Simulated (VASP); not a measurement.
# What PBE and r²SCAN cost for Be

The system is a crystal of composition Be. A relaxation of cell and atoms at the r²SCAN level (3 atoms, 9×9×9 k mesh) took 17 min in VASP, with 1 MPI rank on an Intel Xeon Platinum 8259CL (Cascade Lake).

Starting cell: 3 atoms, space group R-3m, edges of 5.875 Å, angles of 23.2°, 9.22 Å³ per atom. Relaxations of cell and atoms, run with VASP 6.6.1. Settings: plane waves to 600 eV with PAW (Be); a 9×9×9 k mesh; no spin polarisation.

| Method | Relaxed volume (Å³/atom) | Gap (eV) | Wall time | Hardware |
| --- | --- | --- | --- | --- |
| PBE | 7.90 | none | 3.2 min | 1 MPI rank, Intel Xeon Platinum 8488C (Sapphire Rapids) |
| PBEsol | 7.84 | none | 4.1 min | 1 MPI rank, Intel Xeon Platinum 8481C (Sapphire Rapids) |
| r²SCAN | 7.89 | none | 17 min | 1 MPI rank, Intel Xeon Platinum 8259CL (Cascade Lake) |

No ratio to PBE is drawn for r²SCAN, since the runs differ in hardware. The cell relaxes to 7.89 Å³ per atom with r²SCAN, against 7.84 with PBEsol. The time of r²SCAN includes a first step with PBE, which took 55 s. A busy host probably lengthened the run of PBE.

Each step of the r²SCAN run was launched with `mpirun -np 1 vasp_std > vasp.out`.

Times are wall-clock times, each measured once on a host shared with other jobs, which makes it rough. Results belong to these settings; their convergence is not shown here.
